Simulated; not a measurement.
CH5BN: results and run times by method

CH5BN (SMILES CB=[NH2+]) has 8 atoms, and is taken here with a charge of +1 and with spin multiplicity 3, which need not be its ground state. A run at the PBE0/def2-TZVPD level (156 basis functions) finished in 4.8 s, on 2 threads of an Arm Neoverse V1.

Neighbour distances: B–N 1.33 Å, B–C 1.49 Å, N–H 1.02 Å, C–H 1.10 to 1.11 Å. Single point, run with an electronic-structure code. Settings: def2-TZVPD (156 functions); unrestricted. PBE0 took 4.8 s on 2 threads of an Arm Neoverse V1. Result: energy −120.14968 hartree.

Another geometry was used too. Neighbour distances: B–N 1.31 Å, B–C 1.48 Å, N–H 1.02 Å, C–H 1.09 to 1.10 Å. Single point, run with an electronic-structure code. Settings: def2-SVP (67 functions); unrestricted; no search from other starts. r²SCAN-D4 took 1.6 s on 2 threads of an Arm Neoverse V1. Result: energy −120.09308 hartree.

The PBE0/def2-TZVPD run was launched with:
    dft run input.yaml --threads 2 --pin off --max-ram 4350MiB --events-out events.jsonl --progress --plain --runs-dir runs

Times are wall-clock times, each measured once on a host shared with other jobs, which makes it rough. The program was a development build of December 2026, and later builds may differ in speed. Unless noted, its times include a search for a lower state from other starts. Results belong to these settings; their convergence is not shown here.
